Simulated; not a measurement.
# Timings for C3H4BCl2N: r²SCAN, CCSD(T) and more

C3H4BCl2N (SMILES ClB(Cl)NC1C=C1) has 11 atoms, and is taken here as neutral and with spin multiplicity 1. A run at the CCSD(T)/def2-SVP level (126 basis functions) finished in 25 s, on 2 threads of an Intel Xeon at 2.7 GHz. Every run below took under a minute.

Neighbour distances include: B–Cl 1.77 to 1.78 Å, C–N 1.45 Å, C–C 1.31 to 1.49 Å, B–N 1.39 Å. Single points, run with an electronic-structure code. Each run used 2 threads of an Intel Xeon at 2.7 GHz.

| Method | Basis | Energy (hartree) | Correlation energy (hartree) | Wall time | Notes |
| --- | --- | --- | --- | --- | --- |
| MP2 | def2-TZVPP (295 functions) | −1115.35152 | −1.15350 | 15 s | 15 frozen orbitals |
| CCSD(T) | def2-SVP (126 functions) | −1114.66420 | −0.99194 | 25 s | 15 frozen orbitals |

No ratio is drawn from the two times, since the runs differ in settings.

Another geometry was used too. Neighbour distances include: B–Cl 1.74 Å, C–N 1.45 Å, C–C 1.30 to 1.49 Å, B–N 1.38 Å. Single point, computed with an electronic-structure code. Settings: def2-SVP (126 functions); no search from other starts. r²SCAN-D4 took 2.8 s on 2 threads of an Intel Xeon at 2.7 GHz. Result: energy −1116.16574 hartree.

The CCSD(T)/def2-SVP run was launched with `dft run input.yaml --threads 2 --pin off --max-ram 4350MiB --events-out events.jsonl --progress --plain --runs-dir runs`.

Times are wall-clock times, each measured once on a host shared with other jobs, which makes it rough. The program was a development build of December 2026, and later builds may differ in speed. Unless noted, its times include a search for a lower state from other starts. Results belong to these settings; their convergence is not shown here.
